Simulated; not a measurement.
# What HF and r²SCAN cost for C2H2AlFMg

C2H2AlFMg has 7 atoms, and is taken here as neutral and with spin multiplicity 1. A run at the r²SCAN-D4/def2-SVP level (88 basis functions) took 6.3 s, on 1 thread of an AMD EPYC (Zen 3). Every run below took under ten seconds.

Neighbour distances include: Mg–Al 2.89 Å, Al–F 1.72 Å, Mg–F 2.38 Å, Al–C 1.98 to 2.05 Å. Single points, run with an electronic-structure code. Each run used 1 thread of an AMD EPYC (Zen 3).
- r²SCAN-D4 (def2-SVP, 88 functions; no search from other starts): 6.3 s; energy −619.33104 hartree
- HF (STO-3G, 35 functions): 1.1 s; energy −610.08280 hartree

No cost ratio is given, since the runs differ in settings.

The r²SCAN-D4/def2-SVP run was launched with `dft run input.yaml --threads 1 --pin off --max-ram 2610MiB --events-out events.jsonl --progress --plain --runs-dir runs`.

Each time is the wall time of a single run on a shared host, where other jobs can slow it. The times of the program are those of a development build of December 2026. Unless noted, its times include a search for a lower state from other starts. The results hold for the settings shown, and need not be converged.
